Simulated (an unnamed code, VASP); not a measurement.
# What PBE and HSE06 cost for BaTlI3

The system is a crystal of composition BaTlI3. A run at the HSE06 level (5 atoms, 2×2×2 k mesh) finished in 12 min in VASP, with 1 MPI rank on an AMD EPYC 7R43 (Zen 3).

Cell: 5 atoms, space group Pm-3m, edges of 6.676 Å, angles of 90°, 59.50 Å³ per atom. Single points with fields on a grid, run with VASP 6.6.1. Settings: no spin polarisation.

| Method | Basis | k mesh | Gap (eV) | Pressure (GPa) | Wall time | Hardware | Notes |
| --- | --- | --- | --- | --- | --- | --- | --- |
| PBE | PAW (Ba_sv, I, Tl_d), 520 eV | 4×4×4 | 2.42 | 0.4 | 2.6 min | 1 MPI rank, AMD EPYC 7R43 (Zen 3) |  |
| r²SCAN | PAW (Ba_sv, I, Tl_d), 550 eV | 4×4×4 | 2.83 | 0.2 | 8.0 min | 1 MPI rank, Intel Xeon |  |
| HSE06 | PAW (Ba_sv, I, Tl_d), 520 eV | 2×2×2 | 3.34 | 0.4 | 12 min | 1 MPI rank, AMD EPYC 7R43 (Zen 3) | PRECFOCK = Fast |

No ratio to PBE is drawn for r²SCAN or HSE06, since the runs differ in hardware or settings. The times of r²SCAN and HSE06 include a first step with PBE, which took 1.9 min and 73 s.

Starting cell: 5 atoms, space group Pm-3m, edges of 6.572 Å, angles of 90°, 56.76 Å³ per atom. Relaxation of cell and atoms, computed with the unnamed code. Settings: plane waves to 500 eV with PAW; a 4×4×4 k mesh; no spin polarisation; r²SCAN+rVV10. Result: relaxed volume 57.61 Å³/atom, gap 2.80 eV.

Each step of the HSE06 run was launched with `mpirun -np 1 vasp_std > vasp.out`.

Each time is the wall time of a single run on a shared host, where other jobs can slow it. Gaps are read on the k mesh, which can miss the band edges. The results hold for the settings shown, and need not be converged.
